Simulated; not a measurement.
# RuSi11O24 at 4 levels of theory: results, times and hardware

The system is a supercell of composition RuSi11O24 with a charge of −1 per cell. A run at the HSE06 level (36 atoms, 1×1×1 shifted k mesh) finished in 1.9 min, on 8 threads of an AMD EPYC 7R43 (Zen 3), building on an earlier run. Every run below took under five minutes.

Cell: 36 atoms, edges of 7.454, 7.454 and 10.042 Å, angles of 70.3°, 70.3° and 71.4°, 13.36 Å³ per atom. Single points with forces, run with an electronic-structure code. Settings: a 1×1×1 shifted k mesh; spin-polarised; total moment held. Each one ran with 8 threads of an AMD EPYC 7R43 (Zen 3).
- LDA (plane waves to 420 eV with PAW (an earlier set)): 7.4 s; gap 0.56 eV, largest force 0.503 eV/Å, net moment 1.00 μB
- PBE (plane waves to 550 eV with PAW (an earlier set)): 12 s; gap 0.86 eV, largest force 0.032 eV/Å, net moment 1.00 μB
- r²SCAN (plane waves to 500 eV with PAW (an earlier set)): 19 s; gap 1.21 eV, largest force 0.480 eV/Å, net moment 1.00 μB
- HSE06 (plane waves to 420 eV with PAW (an earlier set); started from an earlier run; also populations, field gradients and analysis of states): 1.9 min; gap 2.85 eV, largest force 0.729 eV/Å, net moment 1.00 μB

No ratio to PBE is drawn for r²SCAN or HSE06, since the runs differ in settings. The gap is 2.29 eV wider with HSE06 than with LDA.

The HSE06 run was launched with `dft run input.yaml --threads 8 --pin off --max-ram 18841MiB --backend cpu --events-out ev --progress --plain --runs-dir out`.

Times are wall-clock times, each measured once on a host shared with other jobs, which makes it rough. The program was a development build of December 2026, and later builds may differ in speed. With spin, its times can include a search for a lower state. Gaps lie between the cell's highest filled and lowest empty level on the k mesh. The 1×1×1 mesh is coarse, and a denser one would cost more. Results belong to these settings; their convergence is not shown here.
